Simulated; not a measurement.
# The cost of calculations on AgSi53

The system is a supercell of composition AgSi53. A run at the HSE06 level (54 atoms, 1×1×1 shifted k mesh) took 2.9 min, on 8 threads of an Intel Xeon Platinum 8488C (Sapphire Rapids), building on an earlier run. Every run below took under five minutes.

Cell: 54 atoms, edges of 11.603 Å, angles of 60°, 20.46 Å³ per atom. Single points with forces, run with an electronic-structure code. Settings: spin-polarised; total moment held. Each run used 8 threads of an Intel Xeon Platinum 8488C (Sapphire Rapids).
- r²SCAN (plane waves to 500 eV with PAW (an earlier set); 2×2×2 shifted mesh): 58 s; no gap, largest force 0.077 eV/Å, net moment 1.00 μB
- HSE06 (plane waves to 420 eV with PAW (an earlier set); 1×1×1 shifted mesh; started from an earlier run; also populations, field gradients and analysis of states): 2.9 min; largest force 0.643 eV/Å

No cost ratio is given, since the runs differ in settings. At one k point in this cell, the results of HSE06 may be off.

The HSE06 run was launched with `dft run input.yaml --threads 8 --pin off --max-ram 19783MiB --backend cpu --events-out ev --progress --plain --runs-dir out`.

Each time is the wall time of a single run on a shared host, where other jobs can slow it. The times of the program are those of a development build of December 2026. With spin, its times can include a search for a lower state. The results hold for the settings shown, and need not be converged.
